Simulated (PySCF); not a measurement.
# C5H8O2S at 2 levels of theory: results, times and hardware

C5H8O2S (SMILES O=S1(=O)C=CCCC1) has 16 atoms, and is taken here as neutral and with spin multiplicity 1. An NMR calculation at the PBE0/6-311G** level (200 basis functions) finished in 51 s in PySCF, on 1 thread of an Arm Neoverse V1. Every run below took under a minute.

Neighbour distances: S–O 1.44 Å, C–S 1.79 to 1.82 Å, C–C 1.32 to 1.53 Å, C–H 1.08 to 1.10 Å. NMR calculations with field gradients, computed with PySCF 2.14.0 (with in-house routines). Settings: density fitting. Each one ran with 1 thread of an Arm Neoverse V1.
- OLYP (3-21G, 92 functions; also a triplet excitation): 17 s; mean C shielding 139.2 ppm, mean H shielding 30.00 ppm, HOMO–LUMO gap 4.73 eV
- PBE0 (6-311G**, 200 functions): 51 s; mean C shielding 111.2 ppm, mean H shielding 28.67 ppm, HOMO–LUMO gap 7.25 eV

No cost ratio is given, since the runs differ in settings.

Each time is the wall time of a single run on a shared host, where other jobs can slow it. The results hold for the settings shown, and need not be converged.
